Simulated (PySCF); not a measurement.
# What ωB97X-D and PBE0 cost for C8H10Si

C8H10Si (SMILES C#CC(C)C1=C[SiH2]C=C1) has 19 atoms, and is taken here as neutral and with spin multiplicity 1. An NMR calculation at the PBE0/pcSseg-1 level (210 basis functions) needed 76 s in PySCF, on 1 thread of an Arm Neoverse N1. Every run below took under five minutes.

Neighbour distances: Si–C 1.87 Å, C–C 1.21 to 1.54 Å, Si–H 1.50 Å, C–H 1.07 to 1.11 Å. NMR calculations, computed with PySCF 2.14.0 (with in-house routines). Settings: pcSseg-1 (210 functions); density fitting. Hardware for each run: 1 thread of an Arm Neoverse N1.

| Method | Mean C shielding (ppm) | Mean H shielding (ppm) | HOMO–LUMO gap (eV) | Wall time | Notes |
| --- | --- | --- | --- | --- | --- |
| PBE0 | 81.9 | 27.25 | 5.30 | 76 s | continuum solvent, acetone; also field gradients |
| ωB97X-D | 82.1 | 27.54 | 8.84 | 92 s |  |

No cost ratio is given, since the runs differ in settings.

Times are wall-clock times, each measured once on a host shared with other jobs, which makes it rough. Results belong to these settings; their convergence is not shown here.
